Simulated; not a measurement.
What SVWN5 and CAM-B3LYP cost for CH5PSSi

CH5PSSi has 9 atoms, and is taken here with a charge of −1 and with spin multiplicity 2. A run at the CAM-B3LYP/cc-pVTZ-DK level (202 basis functions) took 69 s, on 2 threads of an Arm Neoverse V1.

Neighbour distances include: Si–S 2.13 Å, Si–P 2.41 Å, C–S 1.82 Å, Si–C 1.80 Å. The geometry need not be a minimum. Single point with forces, run with an electronic-structure code. Settings: cc-pVTZ-DK (202 functions); unrestricted. CAM-B3LYP took 69 s on 2 threads of an Arm Neoverse V1. Result: energy −1072.67957 hartree.

Another geometry was used too. Neighbour distances include: Si–S 2.19 Å, Si–P 2.35 Å, C–S 1.96 Å, Si–C 1.93 Å. The geometry need not be a minimum. Single point with forces, run with an electronic-structure code. Settings: aug-cc-pVDZ (149 functions); restricted open-shell. SVWN5 took 32 s on 2 threads of an Arm Neoverse V1. Result: energy −1065.97561 hartree.

The CAM-B3LYP/cc-pVTZ-DK run was launched with:
    dft run in.yaml --threads 2 --pin off --events-out ev --progress --plain --max-ram 4352MiB

Times are wall-clock times, each measured once on a host shared with other jobs, which makes it rough. The program was a development build of December 2026, and later builds may differ in speed. Unless noted, its times include a search for a lower state from other starts. The results hold for the settings shown, and need not be converged.
